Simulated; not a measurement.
# Be33Te32 at 2 levels of theory: results, times and hardware

The system is a supercell of composition Be33Te32 with a charge of +2 per cell. A run at the HSE06 level (65 atoms, 1×1×1 shifted k mesh) needed 33 s, on one NVIDIA GB300 GPU and 8 threads of an Arm Neoverse V2. Every run below took under a minute.

Cell: 65 atoms, edges of 11.209 Å, angles of 90°, 21.67 Å³ per atom. Single point with forces, populations and analysis of states, run with an electronic-structure code. Settings: plane waves to 420 eV with PAW; a 1×1×1 shifted k mesh; no spin polarisation; symmetry off. HSE06 took 33 s on one NVIDIA GB300 GPU and 8 threads of an Arm Neoverse V2. Result: gap 2.09 eV, largest force 0.069 eV/Å.

Starting cell: 65 atoms, edges of 11.209 Å, angles of 90°, 21.67 Å³ per atom. Its atoms' positions may differ from those above. Relaxation of the atoms, computed with an electronic-structure code. Further output: populations. Settings: plane waves to 420 eV with PAW; a 1×1×1 shifted k mesh; no spin polarisation; symmetry off. PBEsol took 6.7 s on one NVIDIA GB300 GPU and 8 threads of an Arm Neoverse V2. Result: gap 1.41 eV.

The HSE06 run was launched with `dft run in.yaml --threads 8 --pin off --max-ram 118750MiB --runs-dir r --events-out ev --progress --plain --backend cuda --devices 0,`.

Each time is the wall time of a single run on a shared host, where other jobs can slow it. Other jobs may have used the GPU too. The times of the program are those of a development build of December 2026. Gaps lie between the cell's highest filled and lowest empty level on the k mesh. Results belong to these settings; their convergence is not shown here.
